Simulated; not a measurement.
# The cost of calculations on AlSnSiH7O

AlSnSiH7O (SMILES [OH][Al]([SiH3])[SnH3]) has 11 atoms, and is taken here as neutral and with spin multiplicity 1. A run at the CCSD(T)/def2-TZVPP level (263 basis functions) took 3.8 min, on 4 threads of an Arm Neoverse V1. Every run below took under five minutes.

Neighbour distances include: Al–Sn 2.65 Å, Al–Si 2.46 Å, Al–O 1.70 Å, Sn–H 1.71 Å. Single points, run with an electronic-structure code. Settings: core potential. Hardware for each run: 4 threads of an Arm Neoverse V1.

| Method | Basis | Energy (hartree) | Correlation energy (hartree) | HOMO–LUMO gap (eV) | Dipole (D) | Wall time | Notes |
| --- | --- | --- | --- | --- | --- | --- | --- |
| PBE-D4 | def2-TZVPP (263 functions) | −825.36873 | – | 3.46 | 1.69 | 2.7 s | also forces |
| r²SCAN-D4 | def2-TZVPP (263 functions) | −825.73383 | – | 3.83 | 1.77 | 6.0 s | also forces |
| PBE0-D4 | def2-TZVPP (263 functions) | −825.43549 | – | 5.14 | – | 3.8 s |  |
| ωB97M-V | def2-TZVPP (263 functions) | −825.61293 | – | 8.68 | 1.81 | 14 s | also forces |
| ωB97X-V | def2-TZVPP (263 functions) | −825.61539 | – | 9.14 | – | 10 s |  |
| B2PLYP | def2-TZVPP (263 functions) | −825.24100 | – | – | – | 7.0 s | 15 frozen orbitals |
| MP2 | def2-QZVPP (489 functions) | −824.28622 | −1.03099 | – | – | 24 s | 15 frozen orbitals |
| CCSD(T) | def2-TZVPP (263 functions) | −824.08794 | −0.85402 | – | – | 3.8 min | 15 frozen orbitals |

With matching settings and hardware, r²SCAN-D4/def2-TZVPP took about 2.2 times as long as PBE-D4/def2-TZVPP, and ωB97M-V/def2-TZVPP about 5.2 times. No ratio to PBE-D4/def2-TZVPP is drawn for the other higher levels, since the runs differ in settings.

The CCSD(T)/def2-TZVPP run was launched with `dft run in.yaml --threads 4 --pin off --events-out ev --progress --plain --max-ram 10444MiB`.

Times are wall-clock times, each measured once on a shared host, where other jobs can slow it. The program was a development build of December 2026, and later builds may differ in speed. Unless noted, its times include a search for a lower state from other starts. The results hold for the settings shown, and need not be converged.
